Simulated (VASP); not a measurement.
What PBE and r²SCAN cost for BaMgTiO3

The system is a periodic cell of composition BaMgTiO3. A run at the r²SCAN+U level (6 atoms, 6×6×6 k mesh) took 6.5 min in VASP, with 4 MPI ranks on an AMD EPYC 7R13 (Zen 3).

Cell: 6 atoms, space group P1, edges of 5.183, 4.884 and 4.598 Å, angles of 105.1°, 107.4° and 75.4°, 17.55 Å³ per atom. Single points with forces and stress, computed with VASP 6.6.1. Settings: a 6×6×6 k mesh; no spin polarisation.

Method    Basis                              Gap (eV)  Pressure (GPa)  Largest force (eV/Å)  Wall time  Hardware                            Notes
PBE+U     PAW (Ba_sv, Mg, O, Ti_sv), 600 eV  0.76      23.5            8.505                 7.0 min    1 MPI rank, Intel Xeon              U = 4 eV on Ti
r²SCAN+U  PAW (Ba_sv, Mg, O, Ti_sv), 660 eV  0.95      22.2            8.952                 6.5 min    4 MPI ranks, AMD EPYC 7R13 (Zen 3)  U = 4 eV on Ti

No cost ratio is given, since the runs differ in hardware and settings. The forces show that the atoms are well away from equilibrium. The time of r²SCAN+U includes a first step with PBE, which took 98 s.

Each step of the r²SCAN+U run was launched with:
    mpirun -np 4 vasp_std > vasp.out

Times are wall-clock times, each measured once on a shared host, where other jobs can slow it. Gaps are read on the k mesh, which can miss the band edges. Results belong to these settings; their convergence is not shown here.
